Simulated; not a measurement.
# What PBEsol and HSE06 cost for B32As32O

The system is a supercell of composition B32As32O with a charge of −1 per cell. A run at the HSE06 level (65 atoms, 1×1×1 shifted k mesh) took 50 s, on one NVIDIA GB300 GPU and 8 threads of an Arm Neoverse V2.

Cell: 65 atoms, edges of 9.536 Å, angles of 90°, 13.34 Å³ per atom. Single point with forces, populations and analysis of states, computed with an electronic-structure code. Settings: plane waves to 420 eV with PAW; a 1×1×1 shifted k mesh; spin-polarised; symmetry off. HSE06 took 50 s on one NVIDIA GB300 GPU and 8 threads of an Arm Neoverse V2. Result: gap 1.19 eV, largest force 0.112 eV/Å, net moment 1.00 μB.

Starting cell: 65 atoms, edges of 9.536 Å, angles of 90°, 13.34 Å³ per atom. Its atoms' positions may differ from those above. Relaxation of the atoms, run with an electronic-structure code. Further output: populations. Settings: plane waves to 420 eV with PAW; a 1×1×1 shifted k mesh; spin-polarised; symmetry off. PBEsol took 11 s on one NVIDIA GB300 GPU and 8 threads of an Arm Neoverse V2. Result: gap 0.35 eV, net moment 1.00 μB.

The HSE06 run was launched with `dft run in.yaml --threads 8 --pin off --max-ram 118750MiB --runs-dir r --events-out ev --progress --plain --backend cuda --devices 0,`.

Times are wall-clock times, each measured once on a shared host, where other jobs can slow it. Other jobs may have used the GPU too. The program was a development build of December 2026, and later builds may differ in speed. With spin, its times can include a search for a lower state. Gaps lie between the cell's highest filled and lowest empty level on the k mesh. The results hold for the settings shown, and need not be converged.
